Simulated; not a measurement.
# The cost of calculations on C3H5Sn

C3H5Sn (SMILES C=C=[CH][SnH2-]) has 9 atoms, and is taken here with a charge of −1 and with spin multiplicity 1. A run at the r²SCAN-D4/def2-SVPD level (132 basis functions) took 1.8 s, on 2 threads of an Intel Xeon Platinum 8375C (Ice Lake).

Neighbour distances: Sn–C 2.29 Å, C–C 1.28 to 1.31 Å, Sn–H 1.85 to 1.87 Å, C–H 1.08 Å. Single points, run with an electronic-structure code. Each one ran with 2 threads of an Intel Xeon Platinum 8375C (Ice Lake).
- r²SCAN-D4 (def2-SVPD, 132 functions; no search from other starts; core potential): 1.8 s; energy −331.49996 hartree
- HF (STO-3G, 47 functions): 0.46 s; energy −6078.14963 hartree

No cost ratio is given, since the runs differ in settings.

The r²SCAN-D4/def2-SVPD run was launched with `dft run input.yaml --threads 2 --pin off --max-ram 4350MiB --events-out events.jsonl --progress --plain --runs-dir runs`.

Times are wall-clock times, each measured once on a host shared with other jobs, which makes it rough. The times of the program are those of a development build of December 2026. Unless noted, its times include a search for a lower state from other starts. The results hold for the settings shown, and need not be converged.
